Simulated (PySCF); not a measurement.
C3H10FGeNSi: results and run times by method

C3H10FGeNSi (SMILES C=C(F)C[N]([SiH3])[GeH3]) has 17 atoms, and is taken here as neutral and with spin multiplicity 1. An NMR calculation at the PBE0/pcSseg-1 level (200 basis functions) needed 42 s in PySCF, on 1 thread of an Arm Neoverse V2. Every run below took under a minute.

Neighbour distances include: Ge–N 1.85 Å, Si–N 1.73 Å, C–F 1.37 Å, C–N 1.45 Å. NMR calculations, computed with PySCF 2.14.0 (with in-house routines). Settings: density fitting. Hardware for each run: 1 thread of an Arm Neoverse V2.

Method     Basis                     Mean C shielding (ppm)  Mean H shielding (ppm)  HOMO–LUMO gap (eV)  Wall time  Notes
BHandHLYP  pcseg-1 (165 functions)   86.8                    27.65                   9.02                23 s       continuum solvent, tetrahydrofuran
PBE0       pcSseg-1 (200 functions)  76.8                    27.25                   6.74                42 s       also field gradients and fields on a grid
ωB97X      pcseg-1 (165 functions)   89.4                    27.56                   11.18               28 s       also field gradients

No ratio to BHandHLYP/pcseg-1 is drawn for PBE0/pcSseg-1 or ωB97X/pcseg-1, since the runs differ in settings.

Times are wall-clock times, each measured once on a shared host, where other jobs can slow it. The results hold for the settings shown, and need not be converged.
